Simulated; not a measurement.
# MgZnH2O: results and run times by method

MgZnH2O has 5 atoms, and is taken here as neutral and with spin multiplicity 1. A run at the CCSD(T)/def2-TZVPP level (155 basis functions) finished in 17 s, on 2 threads of an Arm Neoverse V2. Every run below took under a minute.

Neighbour distances: Mg–Zn 2.61 Å, Mg–O 1.77 Å, Zn–H 1.58 Å, O–H 0.95 Å. Single points, run with an electronic-structure code. Settings: def2-TZVPP (155 functions). Hardware for each run: 2 threads of an Arm Neoverse V2.

| Method | Energy (hartree) | Correlation energy (hartree) | HOMO–LUMO gap (eV) | Wall time | Notes |
| --- | --- | --- | --- | --- | --- |
| PBE-D4 | −2055.49470 | – | – | 1.8 s |  |
| r²SCAN-D4 | −2055.88606 | – | – | 3.8 s |  |
| B3LYP-D4 | −2056.04793 | – | – | 2.7 s |  |
| PBE0-D4 | −2055.52916 | – | 4.93 | 2.4 s |  |
| ωB97M-V | −2055.83111 | – | – | 9.0 s |  |
| CCSD(T) | −2054.45114 | −0.94718 | – | 17 s | 11 frozen orbitals |

On like hardware and at like settings, r²SCAN-D4 took about 2.1 times as long as PBE-D4, ωB97M-V about 5.0 times and CCSD(T) about 9.4 times.

The CCSD(T) run was launched with `dft run in.yaml --threads 2 --pin off --events-out ev --progress --plain --max-ram 4352MiB`.

Times are wall-clock times, each measured once on a shared host, where other jobs can slow it. The times of the program are those of a development build of December 2026. Unless noted, its times include a search for a lower state from other starts. The results hold for the settings shown, and need not be converged.
